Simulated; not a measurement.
# C3H7ClMg at 2 levels of theory: results, times and hardware

C3H7ClMg (SMILES C[CH]C.[Mg][Cl]) has 12 atoms, and is taken here as neutral and with spin multiplicity 3, which need not be its ground state. A run at the r²SCAN-D4/def2-SVP level (113 basis functions) finished in 2.3 s, on 2 threads of an Intel Xeon 6975P-C (Granite Rapids).

Neighbour distances: Mg–Cl 2.23 Å, C–C 1.48 Å, C–H 1.08 to 1.10 Å. No bond of normal length joins C3H7 and MgCl, which come within 3.06 Å. Single points, computed with an electronic-structure code. Settings: unrestricted. Each run used 2 threads of an Intel Xeon 6975P-C (Granite Rapids).

| Method | Basis | Energy (hartree) | Wall time | Notes |
| --- | --- | --- | --- | --- |
| r²SCAN-D4 | def2-SVP (113 functions) | −778.37506 | 2.3 s | no search from other starts |
| HF | STO-3G (40 functions) | −767.98738 | 0.18 s |  |

No ratio is drawn from the two times, since the runs differ in settings.

The r²SCAN-D4/def2-SVP run was launched with `dft run input.yaml --threads 2 --pin off --max-ram 5220MiB --events-out events.jsonl --progress --plain --runs-dir runs`.

Each time is the wall time of a single run on a host shared with other jobs, which makes it rough. The program was a development build of December 2026, and later builds may differ in speed. Unless noted, its times include a search for a lower state from other starts. Results belong to these settings; their convergence is not shown here.
